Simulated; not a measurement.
# Au2S3: results and run times by method

The system is a crystal of composition Au2S3. A run at the r²SCAN level (5 atoms, 12×12×4 k mesh) needed 27 s, on 1 thread of an Arm Neoverse V1. Every run below took under five minutes.

Starting cell: 5 atoms, space group P-3m1, edges of 3.774, 3.774 and 8.415 Å, angles of 90°, 90° and 120°, 20.76 Å³ per atom. Relaxation of cell and atoms, computed with an electronic-structure code. Settings: plane waves to 420 eV with PAW; a 12×12×4 k mesh; no spin polarisation. PBE took 65 s on 1 thread of an Arm Neoverse V1. Result: relaxed volume 20.51 Å³/atom, no gap.

Another cell: 5 atoms, space group P-3m1, edges of 3.743, 3.743 and 8.452 Å, angles of 90°, 90° and 120°, 20.51 Å³ per atom. Single point with forces and stress, computed with an electronic-structure code. Settings: plane waves to 500 eV with PAW; a 12×12×4 k mesh; no spin polarisation. r²SCAN took 27 s on 1 thread of an Arm Neoverse V1. Result: no gap, pressure −2.1 GPa, largest force 0.073 eV/Å.

The r²SCAN run was launched with `dft run input.yaml --threads 1 --pin off --max-ram 2560MiB --backend cpu --events-out ev --progress --plain --runs-dir out`.

Times are wall-clock times, each measured once on a shared host, where other jobs can slow it. The times of the program are those of a development build of December 2026. The results hold for the settings shown, and need not be converged.
